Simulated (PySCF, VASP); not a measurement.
# Timings for SiBr2ClF: PBE, G₀W₀@PBE0 and more

The system is SiBr2ClF in a periodic box. A run at the G₀W₀@PBE0 level (5 atoms, 1×1×1 k mesh) finished in 1.9 min in PySCF, on 2 threads of an Arm Neoverse V1, building on an earlier run.

Cell: 5 atoms, edges of 12.000 Å, angles of 90°. Single points, run with PySCF 2.14.0. Settings: Gaussian basis 6-31g* (all-electron); a 1×1×1 k mesh; no spin polarisation; integrals read from an earlier run. Hardware for each run: 2 threads of an Arm Neoverse V1.

| Method | Gap (eV) | Correlation energy (eV/atom) | Wall time | Notes |
| --- | --- | --- | --- | --- |
| RPA@PBE | – | −6.825 | 2.0 min | 29 frozen bands; time includes a second solve with a finite-size correction |
| G₀W₀@PBE0 | 11.98 | – | 1.9 min | 29 frozen bands |

No cost ratio is given, because of a start from an earlier run. The 11.98 eV of G₀W₀@PBE0 is a quasiparticle gap; its starting point has 7.87 eV.

The cell is the same as above. Single point with forces and stress, computed with VASP 6.6.1. Settings: plane waves to 520 eV with PAW (Br, Cl, F, Si); a 1×1×1 k mesh; no spin polarisation. PBE result: gap 5.50 eV, largest force 0.877 eV/Å.

The forces show that the atoms are well away from equilibrium.

The G₀W₀@PBE0 run was launched with `OMP_NUM_THREADS=2 python -u run.py > log`.

Each time is the wall time of a single run on a shared host, where other jobs can slow it. Gaps lie between the cell's highest filled and lowest empty level on the k mesh. Results belong to these settings; their convergence is not shown here.
